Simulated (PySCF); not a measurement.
# Timings for C2H10AsNSi: HSE06, B3LYP and more

C2H10AsNSi (SMILES CC[AsH][SiH2]N) has 15 atoms, and is taken here as neutral and with spin multiplicity 1. An NMR calculation at the B3LYP/def2-SVPD level (202 basis functions) took 23 s in PySCF, on 1 thread of an Arm Neoverse V2. Every run below took under a minute.

Neighbour distances include: Si–As 2.33 Å, C–As 1.99 Å, Si–N 1.73 Å, C–C 1.52 Å. NMR calculations, run with PySCF 2.14.0 (with in-house routines). Settings: density fitting. Each run used 1 thread of an Arm Neoverse V2.

| Method | Basis | Mean C shielding (ppm) | Mean H shielding (ppm) | HOMO–LUMO gap (eV) | Wall time | Notes |
| --- | --- | --- | --- | --- | --- | --- |
| B3LYP | def2-SVPD (202 functions) | 169.9 | 29.81 | 6.36 | 23 s |  |
| HSE06 | 6-311G** (184 functions) | 167.9 | 29.91 | 6.13 | 44 s | also field gradients and fields on a grid |
| PBE0 | pcSseg-1 (166 functions) | 165.9 | 29.64 | 7.01 | 24 s | also field gradients and fields on a grid |

No ratio to B3LYP/def2-SVPD is drawn for HSE06/6-311G** or PBE0/pcSseg-1, since the runs differ in settings.

Each time is the wall time of a single run on a shared host, where other jobs can slow it. Results belong to these settings; their convergence is not shown here.
